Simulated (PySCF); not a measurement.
# What KT2 and PBE0 cost for C7H15P

C7H15P (SMILES CCC1C(C)CP1C) has 23 atoms, and is taken here as neutral and with spin multiplicity 1. An NMR calculation at the PBE0/pcSseg-1 level (218 basis functions) took 63 s in PySCF, on 1 thread of an Arm Neoverse N1. Every run below took under five minutes.

Neighbour distances: C–P 1.85 to 1.89 Å, C–C 1.51 to 1.54 Å, C–H 1.10 to 1.11 Å. NMR calculations, run with PySCF 2.14.0 (with in-house routines). Settings: pcSseg-1 (218 functions); density fitting. Each run used 1 thread of an Arm Neoverse N1.
- KT2: 86 s; mean C shielding 150.8 ppm, mean H shielding 29.92 ppm, HOMO–LUMO gap 5.18 eV
- PBE0 (continuum solvent, cyclohexane): 63 s; mean C shielding 154.3 ppm, mean H shielding 30.04 ppm, HOMO–LUMO gap 7.32 eV

No ratio is drawn from the two times, since the runs differ in settings.

Each time is the wall time of a single run on a host shared with other jobs, which makes it rough. Results belong to these settings; their convergence is not shown here.
